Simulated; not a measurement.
What r²SCAN and PBE0 cost for C2H10InNO

C2H10InNO (SMILES [CH3][In-]([CH3])([NH3+])[OH]) has 15 atoms, and is taken here as neutral and with spin multiplicity 3, which need not be its ground state. A run at the PBE0/def2-SVPD level (195 basis functions) took 27 s, on 2 threads of an Arm Neoverse V1. Every run below took under a minute.

Neighbour distances include: In–O 2.07 Å, In–N 2.36 Å, In–C 2.16 to 2.17 Å, O–H 0.96 Å. Single point, run with an electronic-structure code. Settings: def2-SVPD (195 functions); unrestricted; core potential. PBE0 took 27 s on 2 threads of an Arm Neoverse V1. Result: energy −401.79827 hartree.

Another geometry was used too. Neighbour distances include: In–O 2.01 Å, In–N 2.42 Å, In–C 2.22 to 2.23 Å, O–H 0.95 Å. Single point, computed with an electronic-structure code. Settings: def2-SVP (132 functions); unrestricted; no search from other starts; core potential. r²SCAN-D4 took 7.2 s on 2 threads of an Arm Neoverse V1. Result: energy −401.97704 hartree.

The PBE0/def2-SVPD run was launched with:
    dft run input.yaml --threads 2 --pin off --max-ram 6090MiB --events-out events.jsonl --progress --plain --runs-dir runs

Times are wall-clock times, each measured once on a shared host, where other jobs can slow it. The program was a development build of December 2026, and later builds may differ in speed. Unless noted, its times include a search for a lower state from other starts. Results belong to these settings; their convergence is not shown here.
